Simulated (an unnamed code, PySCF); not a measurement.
# C5H4ClN3 at 3 levels of theory: results, times and hardware

C5H4ClN3 (SMILES C=Cc1ncc(Cl)nn1) has 13 atoms, and is taken here as neutral and with spin multiplicity 1. An NMR calculation at the PBE0/pcSseg-1 level (180 basis functions) finished in PySCF.

Neighbour distances include: C–Cl 1.71 Å, N–N 1.30 Å, C–N 1.31 to 1.35 Å, C–C 1.33 to 1.45 Å. Single points, run with the unnamed code. Each one ran with 4 threads of an Arm Neoverse V1.

| Method | Basis | Energy (hartree) | Wall time | Notes |
| --- | --- | --- | --- | --- |
| r²SCAN-D4 | def2-SVP (150 functions) | −816.68827 | 2.5 s | no search from other starts |
| HF | STO-3G (53 functions) | −805.04025 | 0.24 s |  |

No cost ratio is given, since the runs differ in settings.

Neighbour distances include: C–Cl 1.71 Å, N–N 1.30 Å, C–N 1.31 to 1.35 Å, C–C 1.33 to 1.45 Å. NMR calculation with field gradients and a triplet excitation, run with PySCF 2.14.0 (with in-house routines). Settings: pcSseg-1 (180 functions); density fitting; PBE0. Result: mean C shielding 33.5 ppm, mean H shielding 24.18 ppm, HOMO–LUMO gap 4.75 eV.

The r²SCAN-D4/def2-SVP run was launched with `dft run input.yaml --threads 4 --pin off --max-ram 7830MiB --events-out events.jsonl --progress --plain --runs-dir runs`.

Each time is the wall time of a single run on a host shared with other jobs, which makes it rough. The times of the unnamed code are those of a development build of December 2026. Unless noted, its times include a search for a lower state from other starts. The results hold for the settings shown, and need not be converged.
